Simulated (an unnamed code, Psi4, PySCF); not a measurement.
# What PBE and CCSD(T) cost for AlH2F

AlH2F has 4 atoms, and is taken here as neutral and with spin multiplicity 1. A run at the CCSD(T)/def2-QZVPP level (187 basis functions) took 17 s in the unnamed code, on one NVIDIA H100 GPU and 2 threads of an AMD EPYC 7R13 (Zen 3). Every run below took under a minute.

Neighbour distances: Al–F 1.65 Å, Al–H 1.58 Å. Single points, computed with the unnamed code.

| Method | Basis | Energy (hartree) | Correlation energy (hartree) | HOMO–LUMO gap (eV) | Wall time | Hardware | Notes |
| --- | --- | --- | --- | --- | --- | --- | --- |
| LDA | cc-pVDZ (42 functions) | −341.79272 | – | – | 0.49 s | 1 thread, AMD EPYC 7R13 (Zen 3) |  |
| PBE | cc-pVDZ (42 functions) | −343.27589 | – | 5.25 | 0.74 s | 1 thread, AMD EPYC 7R13 (Zen 3) |  |
| r²SCAN | cc-pVDZ (42 functions) | −343.44806 | – | – | 1.6 s | 1 thread, AMD EPYC 7R13 (Zen 3) |  |
| HF | cc-pVDZ (42 functions) | −342.57712 | – | – | 0.34 s | 1 thread, AMD EPYC 7R13 (Zen 3) | unrestricted |
| B3LYP | cc-pVDZ (42 functions) | −343.54459 | – | – | 0.66 s | 1 thread, AMD EPYC 7R13 (Zen 3) |  |
| PBE0 | cc-pVDZ (42 functions) | −343.30465 | – | 7.39 | 0.49 s | 1 thread, AMD EPYC 7R13 (Zen 3) |  |
| ωB97M-V | cc-pVDZ (42 functions) | −343.47238 | – | 11.23 | 2.0 s | 1 thread, AMD EPYC 7R13 (Zen 3) |  |
| B2PLYP | cc-pVDZ (42 functions) | −343.32752 | – | – | 1.0 s | 1 thread, AMD EPYC 7R13 (Zen 3) | 6 frozen orbitals |
| RPA@PBE | cc-pVDZ (42 functions) | −342.97680 | −0.42020 | – | 1.1 s | 1 thread, AMD EPYC 7R13 (Zen 3) | 6 frozen orbitals |
| CCSD(T) | cc-pVDZ (42 functions) | −342.85564 | −0.27852 | – | 0.61 s | 1 thread, AMD EPYC 7R13 (Zen 3) | 6 frozen orbitals |
| CCSD(T) | def2-QZVPP (187 functions) | −343.04026 | −0.39066 | – | 17 s | 1 × NVIDIA H100 + 2 threads, AMD EPYC 7R13 (Zen 3) | 6 frozen orbitals |
| BCCD(T) | cc-pVDZ (42 functions) | −342.85576 | −0.27864 | – | 0.40 s | 1 thread, AMD EPYC 7R13 (Zen 3) | 6 frozen orbitals |
| CCSDT(Q) | cc-pVDZ (42 functions) | −342.85653 | −0.27941 | – | 3.4 s | 1 thread, AMD EPYC 7R13 (Zen 3) | 6 frozen orbitals |
| CCSDTQ | cc-pVDZ (42 functions) | −342.85649 | −0.27936 | – | 9.5 s | 1 × NVIDIA H100 + 2 threads, AMD EPYC 7R13 (Zen 3) | 6 frozen orbitals |

No ratio to PBE/cc-pVDZ is drawn for the higher levels, because of different hardware or settings or a very short run. CCSDTQ/cc-pVDZ lies 0.85 millihartree below CCSD(T)/cc-pVDZ. A busy host probably lengthened the run of CCSDTQ/cc-pVDZ.

Another geometry was used too. Neighbour distances: Al–F 1.64 Å, Al–H 1.53 Å. Single points, computed with PySCF 2.14.0. Settings: STO-3G (16 functions). Each run used 1 thread of an Intel Xeon Platinum 8488C (Sapphire Rapids).

| Method | Energy (hartree) | Correlation energy (hartree) | HOMO–LUMO gap (eV) | Dipole (D) | Notes |
| --- | --- | --- | --- | --- | --- |
| PBE | −338.85774 | – | 6.29 | 0.10 |  |
| r²SCAN | −339.05879 | – | 7.10 | 0.04 |  |
| B3LYP | −339.11373 | – | 8.74 | 0.08 |  |
| B2PLYP | −338.86635 | – | – | – | 6 frozen orbitals |
| MP2 | −338.28127 | −0.04702 | – | – | 6 frozen orbitals |
| CISD | −338.29577 | −0.06152 | – | – | 6 frozen orbitals |
| CCSD(T) | −338.29983 | −0.06558 | – | – | 6 frozen orbitals |
| CCSDTQ | −338.30036 | −0.06610 | – | – | 6 frozen orbitals |

No ratio to PBE is drawn for the higher levels, because of a very short run. CCSDTQ lies 0.53 millihartree below CCSD(T).

The geometry is the same as just above. Single points, run with the unnamed code. Settings: STO-3G (16 functions). Hardware for each run: 1 thread of an Arm Neoverse V1.

| Method | Energy (hartree) | Wall time | Notes |
| --- | --- | --- | --- |
| PBE | −338.85774 | 0.70 s |  |
| full CI | −338.30033 | 0.34 s | 6 frozen orbitals |

The geometry is the same as just above. Single points, computed with Psi4 1.11.

| Method | Basis | Energy (hartree) | Correlation energy (hartree) | HOMO–LUMO gap (eV) | Dipole (D) | Hardware | Notes |
| --- | --- | --- | --- | --- | --- | --- | --- |
| PBE | def2-TZVPP (101 functions) | −343.34012 | – | 5.35 | 1.13 | 1 thread, Intel Xeon 6975P-C (Granite Rapids) |  |
| r²SCAN | def2-TZVPP (101 functions) | −343.51027 | – | 6.09 | 1.13 | 1 thread, Intel Xeon 6975P-C (Granite Rapids) | also forces |
| B3LYP | 6-31G* (38 functions) | −343.52794 | – | 7.08 | 1.09 | 1 thread, Intel Xeon Platinum 8175M (Skylake) | Cartesian functions; also forces |
| CCSD(T) | def2-TZVPP (101 functions) | −342.99663 | −0.36063 | – | – | 1 thread, AMD EPYC 7R43 (Zen 3) | 6 frozen orbitals |

No ratio to PBE/def2-TZVPP is drawn for r²SCAN/def2-TZVPP, B3LYP/6-31G* or CCSD(T)/def2-TZVPP, since the runs differ in hardware or settings.

The CCSD(T)/def2-QZVPP run was launched with `dft run in.yaml --threads 2 --pin off --events-out ev --progress --plain --max-ram 24576MiB --backend cuda --devices 0, --max-vram 18GiB`.

Times are wall-clock times, each measured once on a host shared with other jobs, which makes it rough. Other jobs may have used the GPU too. The unnamed code was a development build of December 2026, and later builds may differ in speed. Unless noted, its times include a search for a lower state from other starts. The results hold for the settings shown, and need not be converged.
